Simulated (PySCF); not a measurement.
# The cost of calculations on C6H5NO4

C6H5NO4 (SMILES O=C(O)c1cc[nH]c1C(=O)O) has 16 atoms, and is taken here as neutral and with spin multiplicity 1. An NMR calculation at the B3LYP/pcSseg-1 level (212 basis functions) finished in 83 s in PySCF, on 1 thread of an Intel Xeon at 2.3 GHz. Every run below took under five minutes.

Neighbour distances include: C–O 1.21 to 1.34 Å, C–N 1.35 to 1.36 Å, C–C 1.37 to 1.47 Å, O–H 0.97 Å. NMR calculations, run with PySCF 2.14.0 (with in-house routines). Settings: pcSseg-1 (212 functions); density fitting. Each run used 1 thread of an Intel Xeon at 2.3 GHz.

| Method | Mean C shielding (ppm) | Mean H shielding (ppm) | HOMO–LUMO gap (eV) | Wall time |
| --- | --- | --- | --- | --- |
| PBE | 46.4 | 24.69 | 3.75 | 93 s |
| B3LYP | 41.9 | 24.78 | 5.20 | 83 s |
| PBE0 | 47.7 | 24.57 | 5.61 | 68 s |

No ratio to PBE is drawn for B3LYP or PBE0, because of possibly different loads on the hosts. A busy host probably lengthened the runs of PBE, B3LYP and PBE0.

Each time is the wall time of a single run on a shared host, where other jobs can slow it. The results hold for the settings shown, and need not be converged.
